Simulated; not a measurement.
# MgGaSiH4 at 2 levels of theory: results, times and hardware

MgGaSiH4 has 7 atoms, and is taken here with a charge of −1 and with spin multiplicity 1. A run at the r²SCAN-D4/def2-SVPD level (115 basis functions) finished in 2.2 s, on 2 threads of an Arm Neoverse V2. Every run below took under ten seconds.

Neighbour distances: Mg–Si 2.40 Å, Si–H 1.53 Å. No bond of normal length joins its 5 pieces, which come within 2.26 Å. Single points, computed with an electronic-structure code. Hardware for each run: 2 threads of an Arm Neoverse V2.
- r²SCAN-D4 (def2-SVPD, 115 functions; no search from other starts): 2.2 s; energy −2416.24172 hartree
- HF (STO-3G, 40 functions): 0.58 s; energy −2385.32481 hartree

No cost ratio is given, since the runs differ in settings.

The r²SCAN-D4/def2-SVPD run was launched with `dft run input.yaml --threads 2 --pin off --max-ram 4350MiB --events-out events.jsonl --progress --plain --runs-dir runs`.

Times are wall-clock times, each measured once on a host shared with other jobs, which makes it rough. The program was a development build of December 2026, and later builds may differ in speed. Unless noted, its times include a search for a lower state from other starts. The results hold for the settings shown, and need not be converged.
